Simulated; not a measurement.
# How long does r²SCAN take for GaSi2H2ClF2?

GaSi2H2ClF2 has 8 atoms, and is taken here as neutral and with spin multiplicity 1. A run at the r²SCAN-D4/def2-SVP level (124 basis functions) took 1.5 s, on 2 threads of an Intel Xeon 6975P-C (Granite Rapids).

Neighbour distances include: Ga–Cl 2.41 Å, Si–Cl 2.50 Å, Si–Si 2.31 Å, Si–F 1.65 to 1.73 Å. Single points, run with an electronic-structure code. Each run used 2 threads of an Intel Xeon 6975P-C (Granite Rapids).
- r²SCAN-D4 (def2-SVP, 124 functions; no search from other starts): 1.5 s; energy −3164.15056 hartree, HOMO–LUMO gap 2.80 eV
- HF (STO-3G, 57 functions): 1.4 s; energy −3123.92335 hartree

No cost ratio is given, since the runs differ in settings.

The r²SCAN-D4/def2-SVP run was launched with `dft run input.yaml --threads 2 --pin off --max-ram 4350MiB --events-out events.jsonl --progress --plain --runs-dir runs`.

Times are wall-clock times, each measured once on a host shared with other jobs, which makes it rough. The times of the program are those of a development build of December 2026. Unless noted, its times include a search for a lower state from other starts. Results belong to these settings; their convergence is not shown here.
